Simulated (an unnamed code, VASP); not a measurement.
The cost of calculations on Cu2O3

The system is a crystal of composition Cu2O3. A relaxation of cell and atoms at the r²SCAN+rVV10 level (10 atoms, 6×6×6 k mesh) finished in 95 s in the unnamed code, on 4 threads of an Arm Neoverse V1.

Starting cell: 10 atoms, space group R-3, edges of 5.432 Å, angles of 54.8°, 9.97 Å³ per atom. Relaxation of cell and atoms, computed with the unnamed code. Further output: fields on a grid. Settings: plane waves to 500 eV with PAW; a 6×6×6 k mesh; no spin polarisation. r²SCAN+rVV10 took 95 s on 4 threads of an Arm Neoverse V1. Result: relaxed volume 9.84 Å³/atom, no gap.

The cell is the same as at the start above. Single point with forces, stress and fields on a grid, computed with VASP 6.6.1. Settings: plane waves to 600 eV with PAW (Cu, O); a 6×6×6 k mesh; no spin polarisation; PBEsol. Result: no gap, pressure 0.6 GPa, largest force 0.038 eV/Å.

A busy host probably lengthened the run of PBEsol.

The r²SCAN+rVV10 run was launched with:
    dft run input.yaml --threads 4 --pin off --max-ram 4608MiB --backend cpu --events-out ev --progress --plain --runs-dir out

Each time is the wall time of a single run on a shared host, where other jobs can slow it. The times of the unnamed code are those of a development build of December 2026. The results hold for the settings shown, and need not be converged.
